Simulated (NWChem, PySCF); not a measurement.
# C3H4Cl: results and run times by method

C3H4Cl (SMILES Cl[C]1CC1) has 8 atoms, and is taken here as neutral and with spin multiplicity 2. A run at the CCSD(T)/6-31G level (48 basis functions) needed 17 s in NWChem, on 1 thread of an Intel Xeon 6975P-C (Granite Rapids).

Neighbour distances: C–Cl 1.69 Å, C–C 1.47 to 1.53 Å, C–H 1.08 Å. Single points, computed with NWChem 7.3.0. Settings: unrestricted. Hardware for each run: 1 thread of an Intel Xeon 6975P-C (Granite Rapids).

| Method | Basis | Energy (hartree) | Correlation energy (hartree) | Dipole (D) | Wall time | Notes |
| --- | --- | --- | --- | --- | --- | --- |
| HF | 3-21G (48 functions) | −572.46395 | – | 2.13 | 2.6 s | also forces |
| B3LYP | 6-31G* (72 functions) | −576.81453 | – | 1.66 | 41 s | Cartesian functions; also forces |
| CCSD(T) | 6-31G (48 functions) | −575.57184 | −0.33396 | – | 17 s | 8 frozen orbitals |

No ratio to HF/3-21G is drawn for B3LYP/6-31G* or CCSD(T)/6-31G, since the runs differ in settings.

The geometry is the same as above. Single points, run with PySCF 2.14.0. Hardware for each run: 1 thread of an Arm Neoverse V1.

| Method | Basis | Energy (hartree) | Dipole (D) | Notes |
| --- | --- | --- | --- | --- |
| AM05 | def2-SVPD (119 functions) | −574.30353 | 1.62 | restricted open-shell; density fitting with def2-universal-jkfit |
| revPBE0-D3(BJ) | STO-3G (28 functions) | −570.32435 | 1.73 | unrestricted; density fitting with aug-cc-pvtz-jkfit |

The CCSD(T)/6-31G run was launched with `nwchem geom.nw > geom.out`.

Each time is the wall time of a single run on a shared host, where other jobs can slow it. The results hold for the settings shown, and need not be converged.
